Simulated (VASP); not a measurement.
# Timings for TiTlGe: PBE and PBE0

The system is a crystal of composition TiTlGe. A run at the PBE0 level (6 atoms, 3×3×1 k mesh) needed 9.2 min in VASP, with 1 MPI rank on an Intel Xeon Platinum 8375C (Ice Lake).

Cell: 6 atoms, space group P4/nmm, edges of 3.716, 3.716 and 8.244 Å, angles of 90°, 18.97 Å³ per atom. Single points with forces and stress, computed with VASP 6.6.1. Settings: no spin polarisation.

| Method | Basis | k mesh | Gap (eV) | Pressure (GPa) | Largest force (eV/Å) | Wall time | Hardware | Notes |
| --- | --- | --- | --- | --- | --- | --- | --- | --- |
| PBE | PAW (Ge_d, Ti_sv, Tl_d), 520 eV | 9×9×4 | none | 5.8 | 1.451 | 1.8 min | 1 MPI rank, Intel Xeon 6975P-C (Granite Rapids) |  |
| PBE0 | PAW (Ge_d, Ti_sv, Tl_d), 410 eV | 3×3×1 | none | 3.0 | 2.883 | 9.2 min | 1 MPI rank, Intel Xeon Platinum 8375C (Ice Lake) | also fields on a grid |

No ratio is drawn from the two times, since the runs differ in hardware and settings. The forces show that the atoms are well away from equilibrium. The time of PBE0 includes a first step with PBE, which took 16 s.

Each step of the PBE0 run was launched with `mpirun -np 1 vasp_std > vasp.out`.

Times are wall-clock times, each measured once on a shared host, where other jobs can slow it. The 3×3×1 mesh is coarse, and a denser one would cost more. Results belong to these settings; their convergence is not shown here.
